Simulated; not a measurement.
# Timings for SiSeClF: HF and r²SCAN

SiSeClF has 4 atoms, and is taken here as neutral and with spin multiplicity 1. A run at the r²SCAN-D4/def2-SVP level (82 basis functions) took 0.66 s, on 2 threads of an Intel Xeon 6975P-C (Granite Rapids).

Neighbour distances: Si–Se 2.13 Å, Cl–F 1.69 Å. No bond of normal length joins ClF and SiSe, which come within 3.22 Å. Single points, run with an electronic-structure code. Each one ran with 2 threads of an Intel Xeon 6975P-C (Granite Rapids).

| Method | Basis | Energy (hartree) | HOMO–LUMO gap (eV) | Wall time | Notes |
| --- | --- | --- | --- | --- | --- |
| r²SCAN-D4 | def2-SVP (82 functions) | −3250.29110 | 2.14 | 0.66 s | no search from other starts |
| HF | STO-3G (41 functions) | −3211.67097 | – | 0.14 s |  |

No ratio is drawn from the two times, since the runs differ in settings.

The r²SCAN-D4/def2-SVP run was launched with `dft run input.yaml --threads 2 --pin off --max-ram 4350MiB --events-out events.jsonl --progress --plain --runs-dir runs`.

Each time is the wall time of a single run on a host shared with other jobs, which makes it rough. The program was a development build of December 2026, and later builds may differ in speed. Unless noted, its times include a search for a lower state from other starts. Results belong to these settings; their convergence is not shown here.
